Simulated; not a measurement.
# The cost of calculations on VPO5

The system is a periodic cell of composition VPO5. A run at the r²SCAN level (14 atoms, 5×4×4 k mesh) finished in 2.0 min, on 1 thread of an Intel Xeon Platinum 8259CL (Cascade Lake). Every run below took under five minutes.

Cell: 14 atoms, edges of 4.789, 6.156 and 6.161 Å, angles of 90°, 90.1° and 90.2°, 12.97 Å³ per atom. Single points with forces, stress, populations and field gradients, computed with an electronic-structure code. Settings: a 5×4×4 k mesh; no spin polarisation. Hardware for each run: 1 thread of an Intel Xeon Platinum 8259CL (Cascade Lake).
- PBE (plane waves to 420 eV with PAW): 62 s; gap 1.62 eV, pressure −2.3 GPa, largest force 1.283 eV/Å
- r²SCAN (plane waves to 500 eV with PAW; also fields on a grid): 2.0 min; gap 1.85 eV, pressure −8.0 GPa, largest force 1.910 eV/Å

No ratio is drawn from the two times, since the runs differ in settings. The forces show that the atoms are well away from equilibrium.

The r²SCAN run was launched with `dft run input.yaml --threads 1 --pin off --max-ram 3072MiB --backend cpu --events-out ev --progress --plain --runs-dir out`.

Times are wall-clock times, each measured once on a host shared with other jobs, which makes it rough. The program was a development build of December 2026, and later builds may differ in speed. Gaps are read on the k mesh, which can miss the band edges. The results hold for the settings shown, and need not be converged.
